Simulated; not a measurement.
Timings for CH4OS2: LDA, CCSD(T) and more

CH4OS2 (SMILES OC(S)S) has 8 atoms, and is taken here as neutral and with spin multiplicity 1. A run at the CCSD(T)/def2-TZVPP level (202 basis functions) finished in 64 s, on 2 threads of an Arm Neoverse V2. Every run below took under five minutes.

Neighbour distances include: C–S 1.82 to 1.83 Å, C–O 1.38 Å, S–H 1.34 Å, O–H 0.96 Å. Single points, computed with an electronic-structure code. Hardware for each run: 2 threads of an Arm Neoverse V2.

Method     Basis                       Energy (hartree)  Correlation energy (hartree)  HOMO–LUMO gap (eV)  Dipole (D)  Wall time  Notes
LDA        def2-TZVPP (202 functions)  −908.53479        –                             4.41                –           1.2 s
BLYP-D4    def2-TZVPP (202 functions)  −912.15840        –                             4.44                –           2.1 s
B97M-V     def2-TZVPP (202 functions)  −911.95386        –                             5.05                –           8.5 s
r²SCAN-D4  def2-TZVPP (202 functions)  −912.06810        –                             4.97                1.19        5.0 s      also forces
HSE06-D4   def2-TZVPP (202 functions)  −911.76231        –                             5.90                –           3.2 s
LC-ωPBE    def2-TZVPP (202 functions)  −911.88566        –                             11.76               –           2.5 s
PBE0-D4    def2-TZVPP (202 functions)  −911.78303        –                             6.69                –           3.0 s
B2PLYP     def2-TZVPP (202 functions)  −911.84062        –                             –                   –           5.5 s      12 frozen orbitals
MP2        def2-QZVPP (374 functions)  −911.03606        −0.83267                      –                   –           17 s       12 frozen orbitals
RPA@PBE    def2-TZVPP (202 functions)  −911.37955        −1.25637                      –                   –           4.3 s      12 frozen orbitals
CCSD(T)    def2-TZVPP (202 functions)  −911.02252        −0.84729                      –                   –           64 s       12 frozen orbitals

At the same numerical settings on the same kind of machine, B2PLYP/def2-TZVPP took about 4.4 times as long as LDA/def2-TZVPP, RPA@PBE/def2-TZVPP about 3.4 times and CCSD(T)/def2-TZVPP about 51 times. No ratio to LDA/def2-TZVPP is drawn for r²SCAN-D4/def2-TZVPP or MP2/def2-QZVPP, since the runs differ in settings.

The CCSD(T)/def2-TZVPP run was launched with:
    dft run in.yaml --threads 2 --pin off --events-out ev --progress --plain --max-ram 4352MiB

Times are wall-clock times, each measured once on a host shared with other jobs, which makes it rough. The times of the program are those of a development build of December 2026. Unless noted, its times include a search for a lower state from other starts. Results belong to these settings; their convergence is not shown here.
